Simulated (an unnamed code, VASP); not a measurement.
# The cost of calculations on Cs3Sb

The system is a crystal of composition Cs3Sb. A run at the G₀W₀@PBE level (4 atoms, 2×2×2 k mesh) took 57 s in the unnamed code, on 2 threads of an Intel Xeon Platinum 8488C (Sapphire Rapids).

Cell: 4 atoms, space group Fm-3m, edges of 6.516 Å, angles of 60°, 48.90 Å³ per atom. Single points, computed with the unnamed code. Settings: no spin polarisation.

| Method | Basis | k mesh | Gap (eV) | Pressure (GPa) | Wall time | Hardware | Notes |
| --- | --- | --- | --- | --- | --- | --- | --- |
| PBE | PAW, 420 eV | 6×6×6 | 0.75 | 0.4 | 4.6 s | 2 threads, Intel Xeon Platinum 8488C (Sapphire Rapids) | also forces, stress and bands on a path |
| r²SCAN | PAW, 500 eV | 6×6×6 | 1.28 | 0.0 | 5.6 s | 2 threads, Intel Xeon Platinum 8488C (Sapphire Rapids) | also forces, stress, bands on a path and fields on a grid |
| HSE06 | PAW, 420 eV | 2×2×2 | 1.30 | 0.3 | 19 s | 4 threads, Arm Neoverse N1 | also forces, stress and fields on a grid |
| PBE0 | PAW, 420 eV | 4×4×4 | 1.91 | 0.1 | 2.4 min | 2 threads, Intel Xeon Platinum 8488C (Sapphire Rapids) | also forces, stress and bands on a path |
| G₀W₀@HSE06 | PAW, 420 eV | 2×2×2 | 1.63 | – | 3.4 min | 2 threads, Intel Xeon Platinum 8488C (Sapphire Rapids) | 735 empty bands; screening to 140 eV; contour deformation |
| G₀W₀@LDA | PAW, 420 eV | 2×2×2 | 1.10 | – | 57 s | 2 threads, Intel Xeon Platinum 8488C (Sapphire Rapids) | 735 empty bands; screening to 140 eV; contour deformation |
| G₀W₀@PBE | PAW, 420 eV | 2×2×2 | 1.26 | – | 57 s | 2 threads, Intel Xeon Platinum 8488C (Sapphire Rapids) | 735 empty bands; screening to 140 eV; contour deformation |

No ratio to PBE is drawn for the higher levels, since the runs differ in hardware or settings. The 1.63 eV of G₀W₀@HSE06 is a quasiparticle gap; its starting point has 1.30 eV.

Starting cell: 4 atoms, space group Fm-3m, edges of 6.600 Å, angles of 60°, 50.82 Å³ per atom. Relaxation of cell and atoms, computed with VASP 6.6.1. Settings: plane waves to 550 eV with PAW (Cs_sv, Sb); a 4×4×4 k mesh; no spin polarisation; r²SCAN. Result: relaxed volume 49.33 Å³/atom, gap 1.24 eV.

r²SCAN includes a first relaxation with PBE.

The G₀W₀@PBE run was launched with `dft run input.yaml --threads 2 --pin off --max-ram 3686MiB --backend cpu --events-out ev --progress --plain --runs-dir out`.

Each time is the wall time of a single run on a shared host, where other jobs can slow it. The unnamed code was a development build of December 2026, and later builds may differ in speed. Gaps are read on the k mesh, which can miss the band edges. Results belong to these settings; their convergence is not shown here.
